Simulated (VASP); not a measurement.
Sr2PtAu at 2 levels of theory: results, times and hardware

The system is a crystal of composition Sr2PtAu. A run at the r²SCAN level (4 atoms, 10×10×10 k mesh) finished in 32 min in VASP, with 1 MPI rank on an AMD EPYC (Zen 5).

Cell: 4 atoms, space group Amm2, edges of 4.619, 6.055 and 6.055 Å, angles of 41.2°, 90° and 90°, 27.91 Å³ per atom. Single points with forces and stress, computed with VASP 6.6.1. Settings: a 10×10×10 k mesh; no spin polarisation.

Method  Basis                        Gap (eV)  Pressure (GPa)  Largest force (eV/Å)  Wall time  Hardware
PBEsol  PAW (Au, Pt, Sr_sv), 520 eV  none      −2.0            0.146                 5.5 min    1 MPI rank, Intel Xeon 6975P-C (Granite Rapids)
r²SCAN  PAW (Au, Pt, Sr_sv), 550 eV  none      −0.1            0.018                 32 min     1 MPI rank, AMD EPYC (Zen 5)

No cost ratio is given, since the runs differ in hardware and settings. The time of r²SCAN includes a first step with PBE, which took 7.9 min.

Each step of the r²SCAN run was launched with:
    mpirun -np 1 vasp_std > vasp.out

Each time is the wall time of a single run on a shared host, where other jobs can slow it. The results hold for the settings shown, and need not be converged.
